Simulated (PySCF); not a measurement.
# AlGeH7O at 6 levels of theory: results, times and hardware

AlGeH7O has 10 atoms, and is taken here as neutral and with spin multiplicity 1. A run at the CCSD(T)/def2-TZVP level (158 basis functions) took 3.0 min in PySCF, on 4 threads of an Arm Neoverse V2. Every run below took under five minutes.

Neighbour distances include: Ge–O 1.80 Å, Al–O 1.85 Å, Ge–H 1.53 Å, Al–H 1.58 to 1.79 Å. Single points, computed with PySCF 2.14.0. Settings: density fitting. Each one ran with 4 threads of an Arm Neoverse V2.

| Method | Basis | Energy (hartree) | Correlation energy (hartree) | Wall time | Notes |
| --- | --- | --- | --- | --- | --- |
| PBE-QIDH | def2-TZVPP (219 functions) | −2398.00173 | – | 9.9 s | 15 frozen orbitals |
| MP2 | def2-TZVPP (219 functions) | −2396.87048 | −0.62944 | 3.3 s | 15 frozen orbitals |
| CCSD(T) | def2-TZVP (158 functions) | −2396.90265 | −0.66375 | 3.0 min | 15 frozen orbitals |

At the same numerical settings on the same kind of machine, MP2/def2-TZVPP took about 0.33 times as long as PBE-QIDH/def2-TZVPP. A ratio under one can come from fewer iterations or a quieter host. No ratio to PBE-QIDH/def2-TZVPP is drawn for CCSD(T)/def2-TZVP, since the runs differ in settings.

Neighbour distances include: Ge–O 1.80 Å, Al–O 1.85 Å, Ge–H 1.53 Å, Al–H 1.58 to 1.79 Å. The geometry comes from a search for a transition state. Single points, computed with PySCF 2.14.0. Settings: def2-TZVPP (219 functions); density fitting. Hardware for each run: 2 threads of an Intel Xeon 6975P-C (Granite Rapids).

| Method | Energy (hartree) | HOMO–LUMO gap (eV) | Dipole (D) | Wall time |
| --- | --- | --- | --- | --- |
| PBE-D4 | −2398.34625 | 5.08 | 2.64 | 11 s |
| r²SCAN-D4 | −2398.81787 | 5.73 | 2.71 | 17 s |
| ωB97M-V | −2398.70789 | 11.08 | 2.78 | 44 s |

At the same numerical settings on the same kind of machine, r²SCAN-D4 took about 1.6 times as long as PBE-D4, and ωB97M-V about 4.1 times.

The CCSD(T)/def2-TZVP run was launched with `python input.py`.

Each time is the wall time of a single run on a host shared with other jobs, which makes it rough. The results hold for the settings shown, and need not be converged.
